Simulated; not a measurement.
Timings for CHFGa: PBE, CCSDT(Q) and more

CHFGa has 4 atoms, and is taken here with a charge of +1 and with spin multiplicity 3, which need not be its ground state. A run at the CCSDT(Q)/cc-pVDZ level (60 basis functions) finished in 81 s, on 1 thread of an Arm Neoverse V1. Every run below took under five minutes.

Neighbour distances: Ga–C 2.05 Å, C–F 1.35 Å, C–H 1.10 Å. Single points, computed with an electronic-structure code. Each run used 1 thread of an Arm Neoverse V1.

Method          Basis                   Energy (hartree)  Correlation energy (hartree)  Wall time  Notes
LDA             cc-pVDZ (60 functions)  −2058.94351       –                             0.99 s     unrestricted
PBE             cc-pVDZ (60 functions)  −2062.54995       –                             1.9 s      unrestricted
r²SCAN          cc-pVDZ (60 functions)  −2062.90293       –                             6.0 s      unrestricted; also forces
HF              cc-pVDZ (60 functions)  −2060.76134       –                             1.1 s      unrestricted
B3LYP           cc-pVDZ (60 functions)  −2063.03029       –                             2.8 s      unrestricted
PBE0            cc-pVDZ (60 functions)  −2062.58531       –                             3.5 s      unrestricted; also forces
ωB97M-V         cc-pVDZ (60 functions)  −2062.83266       –                             16 s       unrestricted; also forces
PBE-QIDH        cc-pVDZ (60 functions)  −2062.12994       –                             4.3 s      16 frozen orbitals; unrestricted
MP2             cc-pVDZ (60 functions)  −2061.09427       −0.33293                      3.3 s      11 frozen orbitals; unrestricted; also forces
RPA@PBE         cc-pVDZ (60 functions)  −2061.25248       −0.54301                      3.5 s      16 frozen orbitals; unrestricted
SC-NEVPT2(4,6)  6-31G (49 functions)    −2060.64134       –                             11 s       frozen core; restricted open-shell
CCSD(T)         cc-pVDZ (60 functions)  −2061.11428       −0.35293                      14 s       16 frozen orbitals; unrestricted; also forces
CCSDT(Q)        cc-pVDZ (60 functions)  −2061.11647       −0.35513                      81 s       16 frozen orbitals; unrestricted

No ratio to PBE/cc-pVDZ is drawn for the higher levels, because of different settings or searches for a lower state. CCSDT(Q)/cc-pVDZ lies 2.19 millihartree below CCSD(T)/cc-pVDZ.

The CCSDT(Q)/cc-pVDZ run was launched with:
    dft run in.yaml --threads 1 --pin off --events-out ev --progress --plain --max-ram 2393MiB

Each time is the wall time of a single run on a shared host, where other jobs can slow it. The program was a development build of December 2026, and later builds may differ in speed. Unless noted, its times include a search for a lower state from other starts. The results hold for the settings shown, and need not be converged.
